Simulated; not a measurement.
# CH2GeNSb at 2 levels of theory: results, times and hardware

CH2GeNSb (SMILES [SbH-][N+]1=[Ge]=[CH]1) has 6 atoms, and is taken here as neutral and with spin multiplicity 1. A run at the r²SCAN-D4/def2-SVP level (96 basis functions) finished in 3.0 s, on 1 thread of an Intel Xeon Platinum 8488C (Sapphire Rapids). Every run below took under ten seconds.

Neighbour distances include: Sb–N 1.93 Å, Ge–N 1.94 Å, Ge–C 1.86 Å, C–N 1.34 Å. Single points, run with an electronic-structure code. Hardware for each run: 1 thread of an Intel Xeon Platinum 8488C (Sapphire Rapids).

| Method | Basis | Energy (hartree) | Wall time | Notes |
| --- | --- | --- | --- | --- |
| r²SCAN-D4 | def2-SVP (96 functions) | −2410.93627 | 3.0 s | no search from other starts; core potential |
| HF | STO-3G (57 functions) | −8395.32654 | 0.93 s |  |

No ratio is drawn from the two times, since the runs differ in settings.

The r²SCAN-D4/def2-SVP run was launched with `dft run input.yaml --threads 1 --pin off --max-ram 2610MiB --events-out events.jsonl --progress --plain --runs-dir runs`.

Times are wall-clock times, each measured once on a shared host, where other jobs can slow it. The program was a development build of December 2026, and later builds may differ in speed. Unless noted, its times include a search for a lower state from other starts. The results hold for the settings shown, and need not be converged.
